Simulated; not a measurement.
# What BLYP and CCSD(T) cost for C2H5GeSb

C2H5GeSb (SMILES C#[C][GeH2][SbH2]) has 9 atoms, and is taken here as neutral and with spin multiplicity 1. A run at the CCSD(T)/def2-TZVPP level (230 basis functions) needed 91 s, on 4 threads of a virtual AMD Turin. Every run below took under five minutes.

Neighbour distances include: Ge–Sb 2.62 Å, Ge–C 1.90 Å, C–C 1.21 Å, Sb–H 1.71 Å. Single points, computed with an electronic-structure code. Settings: core potential. Each run used 4 threads of a virtual AMD Turin.

| Method | Basis | Energy (hartree) | Correlation energy (hartree) | HOMO–LUMO gap (eV) | Dipole (D) | Wall time | Notes |
| --- | --- | --- | --- | --- | --- | --- | --- |
| BLYP-D4 | def2-TZVPP (230 functions) | −2396.42220 | – | 4.61 | – | 1.1 s |  |
| revPBE-D4 | def2-TZVPP (230 functions) | −2396.32029 | – | 4.71 | – | 1.3 s |  |
| B97M-V | def2-TZVPP (230 functions) | −2396.04922 | – | 5.07 | – | 6.0 s |  |
| r²SCAN-D4 | def2-TZVPP (230 functions) | −2396.47160 | – | 5.13 | 0.38 | 2.9 s | also forces |
| HSE06-D4 | def2-TZVPP (230 functions) | −2396.07745 | – | 5.66 | – | 2.4 s |  |
| LC-ωPBE | def2-TZVPP (230 functions) | −2396.12848 | – | 10.75 | – | 1.9 s |  |
| PBE0-D4 | def2-TZVPP (230 functions) | −2396.08397 | – | 6.40 | – | 2.0 s |  |
| B2PLYP | def2-TZVPP (230 functions) | −2395.78697 | – | – | – | 4.0 s | 15 frozen orbitals |
| MP2 | def2-QZVPP (435 functions) | −2394.72392 | −1.43678 | – | – | 18 s | 15 frozen orbitals |
| RPA@PBE | def2-TZVPP (230 functions) | −2394.58164 | −1.40493 | – | – | 4.2 s | 15 frozen orbitals |
| CCSD(T) | def2-TZVPP (230 functions) | −2394.20948 | −0.96896 | – | – | 91 s | 15 frozen orbitals |

With matching settings and hardware, B2PLYP/def2-TZVPP took about 3.8 times as long as BLYP-D4/def2-TZVPP, RPA@PBE/def2-TZVPP about 4.0 times and CCSD(T)/def2-TZVPP about 86 times. No ratio to BLYP-D4/def2-TZVPP is drawn for r²SCAN-D4/def2-TZVPP or MP2/def2-QZVPP, since the runs differ in settings.

Each time is the wall time of a single run on a shared host, where other jobs can slow it. The times of the program are those of a development build of December 2026. Unless noted, its times include a search for a lower state from other starts. The results hold for the settings shown, and need not be converged.
